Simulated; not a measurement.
# CH4ClFOTi at 11 levels of theory: results, times and hardware

CH4ClFOTi (SMILES [CH3][Ti]([OH])([F])[Cl]) has 9 atoms, and is taken here as neutral and with spin multiplicity 1. A run at the CCSD(T)/def2-TZVPP level (255 basis functions) needed 8.8 min, on 4 threads of an Arm Neoverse N1. Every run below took under ten minutes.

Neighbour distances include: Ti–Cl 2.20 Å, Ti–F 1.75 Å, Ti–O 1.76 Å, Ti–C 2.04 Å. Single points, run with an electronic-structure code. Each one ran with 4 threads of an Arm Neoverse N1.

| Method | Basis | Energy (hartree) | Correlation energy (hartree) | HOMO–LUMO gap (eV) | Dipole (D) | Wall time | Notes |
| --- | --- | --- | --- | --- | --- | --- | --- |
| LDA | def2-TZVPP (255 functions) | −1520.50680 | – | 3.48 | – | 2.5 s |  |
| revPBE-D4 | def2-TZVPP (255 functions) | −1525.34143 | – | 3.63 | – | 4.6 s |  |
| B97M-V | def2-TZVPP (255 functions) | −1525.18095 | – | 4.21 | – | 20 s |  |
| r²SCAN-D4 | def2-TZVPP (255 functions) | −1525.41933 | – | 4.05 | 2.39 | 11 s | also forces |
| BHLYP-D4 | def2-TZVPP (255 functions) | −1525.42530 | – | 8.77 | – | 7.5 s |  |
| HSE06-D4 | def2-TZVPP (255 functions) | −1524.96169 | – | 5.36 | – | 8.0 s |  |
| PBE0-D4 | def2-TZVPP (255 functions) | −1524.98782 | – | 6.15 | – | 7.0 s |  |
| B2PLYP | def2-TZVPP (255 functions) | −1525.13507 | – | – | – | 13 s | 13 frozen orbitals |
| MP2 | def2-QZVPP (454 functions) | −1524.14511 | −1.40494 | – | – | 39 s | 13 frozen orbitals |
| RPA@PBE | def2-TZVPP (255 functions) | −1524.61581 | −2.02913 | – | – | 15 s | 13 frozen orbitals |
| CCSD(T) | def2-TZVPP (255 functions) | −1524.08334 | −1.38109 | – | – | 8.8 min | 13 frozen orbitals |

At the same numerical settings on the same kind of machine, B2PLYP/def2-TZVPP took about 5.2 times as long as LDA/def2-TZVPP, RPA@PBE/def2-TZVPP about 5.8 times and CCSD(T)/def2-TZVPP about 210 times. No ratio to LDA/def2-TZVPP is drawn for r²SCAN-D4/def2-TZVPP or MP2/def2-QZVPP, since the runs differ in settings.

The CCSD(T)/def2-TZVPP run was launched with `dft run in.yaml --threads 4 --pin off --events-out ev --progress --plain --max-ram 10444MiB`.

Times are wall-clock times, each measured once on a shared host, where other jobs can slow it. The program was a development build of December 2026, and later builds may differ in speed. Unless noted, its times include a search for a lower state from other starts. The results hold for the settings shown, and need not be converged.
